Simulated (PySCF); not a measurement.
# Timings for C10H8SSe: PBE and mPW1PW91

C10H8SSe (SMILES Sc1ccc2cc([SeH])cccc1-2) has 20 atoms, and is taken here as neutral and with spin multiplicity 1. An NMR calculation at the mPW1PW91/6-31G* level (206 basis functions) took 72 s in PySCF, on 1 thread of an Intel Xeon at 2.8 GHz. Every run below took under five minutes.

Neighbour distances include: C–Se 1.90 Å, C–S 1.75 Å, C–C 1.38 to 1.49 Å, Se–H 1.45 Å. NMR calculation, computed with PySCF 2.14.0 (with in-house routines). Settings: 6-31G* (206 functions); density fitting. mPW1PW91 took 72 s on 1 thread of an Intel Xeon at 2.8 GHz. Result: mean C shielding 70.6 ppm, mean H shielding 25.88 ppm, HOMO–LUMO gap 2.99 eV.

The geometry is the same as above. Single point, run with PySCF 2.14.0 (with in-house routines). Settings: 6-31G* (206 functions); density fitting. PBE took 83 s on 1 thread of an Intel Xeon at 2.8 GHz. Result: energy −3184.21972 hartree, HOMO–LUMO gap 1.47 eV, dipole 1.17 D.

Each time is the wall time of a single run on a host shared with other jobs, which makes it rough. Results belong to these settings; their convergence is not shown here.
